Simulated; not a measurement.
# Timings for CH5AgFNSi: r²SCAN, CCSD(T) and more

CH5AgFNSi (SMILES CN[SiH](F)[Ag]) has 10 atoms, and is taken here as neutral and with spin multiplicity 1. A run at the CCSD(T)/def2-SVP level (116 basis functions) needed 32 s, on 2 threads of an Arm Neoverse V2. Every run below took under a minute.

Neighbour distances include: Ag–Si 2.41 Å, Si–F 1.65 Å, Si–N 1.72 Å, C–N 1.45 Å. Single points, computed with an electronic-structure code. Settings: core potential. Hardware for each run: 2 threads of an Arm Neoverse V2.
- MP2 (def2-TZVPP, 261 functions; 8 frozen orbitals): 8.4 s; energy −631.34037 hartree, correlation energy −1.44906 hartree
- CCSD(T) (def2-SVP, 116 functions; 8 frozen orbitals): 32 s; energy −630.50265 hartree, correlation energy −0.99111 hartree

No cost ratio is given, since the runs differ in settings.

Another geometry was used too. Neighbour distances include: Ag–Si 2.51 Å, Si–F 1.64 Å, Si–N 1.74 Å, C–N 1.44 Å. Single point, run with an electronic-structure code. Settings: def2-SVP (116 functions); no search from other starts; core potential. r²SCAN-D4 took 2.6 s on 2 threads of an Arm Neoverse V2. Result: energy −631.91837 hartree.

The CCSD(T)/def2-SVP run was launched with `dft run input.yaml --threads 2 --pin off --max-ram 4350MiB --events-out events.jsonl --progress --plain --runs-dir runs`.

Times are wall-clock times, each measured once on a host shared with other jobs, which makes it rough. The times of the program are those of a development build of December 2026. Unless noted, its times include a search for a lower state from other starts. The results hold for the settings shown, and need not be converged.
